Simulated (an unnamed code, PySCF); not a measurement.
# C4H14BP: results and run times by method

C4H14BP (SMILES [BH3-][P+](C)(C)CC) has 20 atoms, and is taken here as neutral and with spin multiplicity 1. A run at the CCSD(T)/def2-SVP level (158 basis functions) needed 40 s in the unnamed code, on 4 threads of an Arm Neoverse V1.

Neighbour distances include: C–P 1.82 to 1.83 Å, B–P 1.90 Å, C–C 1.52 Å, C–H 1.10 Å. Single points, run with the unnamed code. Hardware for each run: 4 threads of an Arm Neoverse V1.

| Method | Basis | Energy (hartree) | Correlation energy (hartree) | Wall time | Notes |
| --- | --- | --- | --- | --- | --- |
| MP2 | def2-TZVPP (393 functions) | −526.14310 | −1.01155 | 12 s | 10 frozen orbitals |
| CCSD(T) | def2-SVP (158 functions) | −525.75086 | −0.94272 | 40 s | 10 frozen orbitals |

No cost ratio is given, since the runs differ in settings.

Another geometry was used too. Neighbour distances include: C–P 1.84 to 1.85 Å, B–P 1.92 Å, C–C 1.52 Å, C–H 1.09 Å. NMR calculation with field gradients and fields on a grid, run with PySCF 2.14.0 (with in-house routines). Settings: pcSseg-1 (179 functions); density fitting; PBE0. Result: mean C shielding 169.5 ppm, mean H shielding 30.60 ppm, HOMO–LUMO gap 8.93 eV.

Neighbour distances include: C–P 1.84 to 1.85 Å, B–P 1.92 Å, C–C 1.52 Å, C–H 1.09 Å. Single point, run with the unnamed code. Settings: def2-SVP (158 functions); no search from other starts. r²SCAN-D4 took 2.5 s on 4 threads of an Arm Neoverse V1. Result: energy −526.67854 hartree.

The CCSD(T)/def2-SVP run was launched with `dft run input.yaml --threads 4 --pin off --max-ram 7830MiB --events-out events.jsonl --progress --plain --runs-dir runs`.

Each time is the wall time of a single run on a host shared with other jobs, which makes it rough. The unnamed code was a development build of December 2026, and later builds may differ in speed. Unless noted, its times include a search for a lower state from other starts. Results belong to these settings; their convergence is not shown here.
